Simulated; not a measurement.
# How long does PBE0 take for CH2FNa?

CH2FNa has 5 atoms, and is taken here as neutral and with spin multiplicity 3, which need not be its ground state. A run at the PBE0/def2-TZVPD level (130 basis functions) took 5.7 s, on 1 thread of an Arm Neoverse V2. Every run below took under ten seconds.

Neighbour distances: Na–F 2.30 Å, Na–C 2.27 Å, C–F 1.49 Å, C–H 1.11 Å. Single point, run with an electronic-structure code. Settings: def2-TZVPD (130 functions); unrestricted. PBE0 took 5.7 s on 1 thread of an Arm Neoverse V2. Result: energy −301.12090 hartree.

Another geometry was used too. Neighbour distances: Na–F 2.00 Å, Na–C 2.23 Å, C–F 1.48 Å, C–H 1.10 Å. Single point, run with an electronic-structure code. Settings: def2-SVP (53 functions); unrestricted; no search from other starts. r²SCAN-D4 took 1.9 s on 1 thread of an Arm Neoverse V2. Result: energy −301.03358 hartree.

The PBE0/def2-TZVPD run was launched with `dft run input.yaml --threads 1 --pin off --max-ram 2610MiB --events-out events.jsonl --progress --plain --runs-dir runs`.

Each time is the wall time of a single run on a host shared with other jobs, which makes it rough. The times of the program are those of a development build of December 2026. Unless noted, its times include a search for a lower state from other starts. Results belong to these settings; their convergence is not shown here.
